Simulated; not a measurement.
# What PBE and PBE0 cost for C3H15Si3Yb

C3H15Si3Yb has 22 atoms, and is taken here with a charge of −1 and with spin multiplicity 3, which need not be its ground state. A run at the PBE0-D4/def2-TZVP level (390 basis functions) took 3.8 min, on 4 threads of an Arm Neoverse V1. Every run below took under five minutes.

Neighbour distances include: Yb–Si 3.02 to 3.50 Å, Yb–C 2.32 to 2.39 Å, Si–C 1.84 to 1.86 Å, Yb–H 2.38 Å. Single points, run with an electronic-structure code. Settings: def2-TZVP (390 functions); unrestricted; no search from other starts; core potential. Each run used 4 threads of an Arm Neoverse V1.

| Method | Energy (hartree) | Wall time | Notes |
| --- | --- | --- | --- |
| PBE-D4 | −2150.86185 | 85 s | started from an earlier run |
| revPBE-D4 | −2151.37272 | 89 s | started from an earlier run |
| PBE0-D4 | −2150.58918 | 3.8 min |  |

No ratio to PBE-D4 is drawn for PBE0-D4, since the runs differ in settings. The highest filled level lies above zero in at least one run, where the extra charge is then held only by the finite basis.

The PBE0-D4 run was launched with `dft run in.yaml --threads 4 --pin off --events-out ev --progress --plain --max-ram 6963MiB`.

Each time is the wall time of a single run on a shared host, where other jobs can slow it. The program was a development build of December 2026, and later builds may differ in speed. The results hold for the settings shown, and need not be converged.
